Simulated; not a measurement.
C4H6Li at 11 levels of theory: results, times and hardware

C4H6Li has 11 atoms, and is taken here with a charge of +1 and with spin multiplicity 1. A run at the CCSD(T)/def2-TZVPPD level (272 basis functions) finished in 32 s, on 4 threads of an Intel Xeon 6975P-C (Granite Rapids).

Neighbour distances: C–C 1.34 to 1.46 Å, Li–C 2.22 Å, C–H 1.08 to 1.09 Å. Single points, run with an electronic-structure code. Each run used 4 threads of an Intel Xeon 6975P-C (Granite Rapids).

Method     Basis                        Energy (hartree)  Correlation energy (hartree)  Wall time  Notes
PBE-D4     def2-TZVPPD (272 functions)  −163.14091        –                             1.1 s
revPBE-D4  def2-TZVPPD (272 functions)  −163.35153        –                             1.1 s
B97M-V     def2-TZVPPD (272 functions)  −163.40829        –                             3.9 s
r²SCAN-D4  def2-TZVPPD (272 functions)  −163.27563        –                             1.9 s
HF         STO-3G (31 functions)        −160.25058        –                             0.10 s
B3LYP-D4   def2-TZVPPD (272 functions)  −163.40205        –                             1.5 s
HSE06-D4   def2-TZVPPD (272 functions)  −163.15517        –                             1.6 s
ωB97M-V    def2-TZVPPD (272 functions)  −163.28815        –                             3.8 s
B2PLYP     def2-TZVPPD (272 functions)  −163.22645        –                             3.9 s      4 frozen orbitals
MP2        def2-QZVPPD (485 functions)  −162.99007        −0.71914                      16 s       4 frozen orbitals
CCSD(T)    def2-TZVPPD (272 functions)  −163.01542        −0.75148                      32 s       4 frozen orbitals

With matching settings and hardware, ωB97M-V/def2-TZVPPD took about 3.3 times as long as PBE-D4/def2-TZVPPD, B2PLYP/def2-TZVPPD about 3.4 times and CCSD(T)/def2-TZVPPD about 28 times. No ratio to PBE-D4/def2-TZVPPD is drawn for MP2/def2-QZVPPD, since the runs differ in settings.

The CCSD(T)/def2-TZVPPD run was launched with:
    dft run in.yaml --threads 4 --pin off --events-out ev --progress --plain --max-ram 9574MiB

Times are wall-clock times, each measured once on a shared host, where other jobs can slow it. The program was a development build of December 2026, and later builds may differ in speed. Unless noted, its times include a search for a lower state from other starts. Results belong to these settings; their convergence is not shown here.
